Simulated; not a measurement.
C2H4OSTe at 11 levels of theory: results, times and hardware

C2H4OSTe (SMILES O=C[Te]CS) has 9 atoms, and is taken here as neutral and with spin multiplicity 1. A run at the CCSD(T)/def2-TZVPP level (241 basis functions) took 56 s, on 4 threads of an Intel Xeon 6975P-C (Granite Rapids). Every run below took under a minute.

Neighbour distances include: C–Te 2.13 to 2.14 Å, C–S 1.80 Å, C–O 1.19 Å, S–H 1.35 Å. Single points, computed with an electronic-structure code. Settings: core potential. Each one ran with 4 threads of an Intel Xeon 6975P-C (Granite Rapids).

Method     Basis                       Energy (hartree)  Correlation energy (hartree)  HOMO–LUMO gap (eV)  Dipole (D)  Wall time  Notes
LDA        def2-TZVPP (241 functions)  −817.09660        –                             3.31                –           0.75 s
BLYP-D4    def2-TZVPP (241 functions)  −820.03869        –                             3.44                –           1.1 s
B97M-V     def2-TZVPP (241 functions)  −819.97886        –                             3.99                –           3.6 s
r²SCAN-D4  def2-TZVPP (241 functions)  −820.11057        –                             3.89                1.54        2.2 s      also forces
HSE06-D4   def2-TZVPP (241 functions)  −819.79940        –                             4.72                –           2.2 s
LC-ωPBE    def2-TZVPP (241 functions)  −819.92478        –                             10.10               –           1.4 s
PBE0-D4    def2-TZVPP (241 functions)  −819.81640        –                             5.49                –           2.0 s
B2PLYP     def2-TZVPP (241 functions)  −819.69041        –                             –                   –           3.3 s      12 frozen orbitals
MP2        def2-QZVPP (443 functions)  −818.94383        −1.42307                      –                   –           12 s       12 frozen orbitals
RPA@PBE    def2-TZVPP (241 functions)  −819.21808        −1.78681                      –                   –           3.1 s      12 frozen orbitals
CCSD(T)    def2-TZVPP (241 functions)  −818.75951        −1.25909                      –                   –           56 s       12 frozen orbitals

At the same numerical settings on the same kind of machine, B2PLYP/def2-TZVPP took about 3.0 times as long as BLYP-D4/def2-TZVPP, RPA@PBE/def2-TZVPP about 2.8 times and CCSD(T)/def2-TZVPP about 51 times. No ratio to BLYP-D4/def2-TZVPP is drawn for r²SCAN-D4/def2-TZVPP or MP2/def2-QZVPP, since the runs differ in settings.

The CCSD(T)/def2-TZVPP run was launched with:
    dft run in.yaml --threads 4 --pin off --events-out ev --progress --plain --max-ram 10444MiB

Each time is the wall time of a single run on a host shared with other jobs, which makes it rough. The program was a development build of December 2026, and later builds may differ in speed. Unless noted, its times include a search for a lower state from other starts. The results hold for the settings shown, and need not be converged.
